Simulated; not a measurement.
# How long does CCSD(T) take for CH2NaSi2?

CH2NaSi2 has 6 atoms, and is taken here with a charge of +1 and with spin multiplicity 1. A run at the CCSD(T)/def2-TZVPP level (175 basis functions) needed 37 s, on 2 threads of an Arm Neoverse V1.

Neighbour distances: Na–Si 3.41 Å, Si–C 1.70 to 1.71 Å, Na–C 2.42 Å, Si–H 1.48 Å. Single points, computed with an electronic-structure code. Settings: def2-TZVPP (175 functions). Each run used 2 threads of an Arm Neoverse V1.

| Method | Energy (hartree) | Correlation energy (hartree) | HOMO–LUMO gap (eV) | Wall time | Notes |
| --- | --- | --- | --- | --- | --- |
| PBE-D4 | −779.86687 | – | – | 2.7 s |  |
| r²SCAN-D4 | −780.21765 | – | – | 5.5 s |  |
| B3LYP-D4 | −780.39162 | – | – | 3.7 s |  |
| PBE0-D4 | −779.93367 | – | 4.41 | 3.3 s |  |
| ωB97M-V | −780.26179 | – | – | 12 s |  |
| CCSD(T) | −779.09798 | −0.58034 | – | 37 s | 12 frozen orbitals |

On like hardware and at like settings, r²SCAN-D4 took about 2.0 times as long as PBE-D4, ωB97M-V about 4.4 times and CCSD(T) about 14 times.

The CCSD(T) run was launched with `dft run in.yaml --threads 2 --pin off --events-out ev --progress --plain --max-ram 4352MiB`.

Times are wall-clock times, each measured once on a shared host, where other jobs can slow it. The times of the program are those of a development build of December 2026. Unless noted, its times include a search for a lower state from other starts. Results belong to these settings; their convergence is not shown here.
